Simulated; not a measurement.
C4H4ClNS2 at 2 levels of theory: results, times and hardware

C4H4ClNS2 (SMILES SCc1nscc1Cl) has 12 atoms, and is taken here as neutral and with spin multiplicity 1. A run at the r²SCAN-D4/def2-SVP level (144 basis functions) needed 2.1 s, on 4 threads of an Arm Neoverse V2. Every run below took under ten seconds.

Neighbour distances include: C–Cl 1.71 Å, N–S 1.63 Å, C–S 1.71 to 1.84 Å, C–N 1.31 Å. Single points, computed with an electronic-structure code. Each run used 4 threads of an Arm Neoverse V2.

Method     Basis                     Energy (hartree)  Wall time  Notes
r²SCAN-D4  def2-SVP (144 functions)  −1465.40460       2.1 s      no search from other starts
HF         STO-3G (56 functions)     −1446.58933       0.22 s

No cost ratio is given, since the runs differ in settings.

The r²SCAN-D4/def2-SVP run was launched with:
    dft run input.yaml --threads 4 --pin off --max-ram 7830MiB --events-out events.jsonl --progress --plain --runs-dir runs

Each time is the wall time of a single run on a shared host, where other jobs can slow it. The program was a development build of December 2026, and later builds may differ in speed. Unless noted, its times include a search for a lower state from other starts. The results hold for the settings shown, and need not be converged.
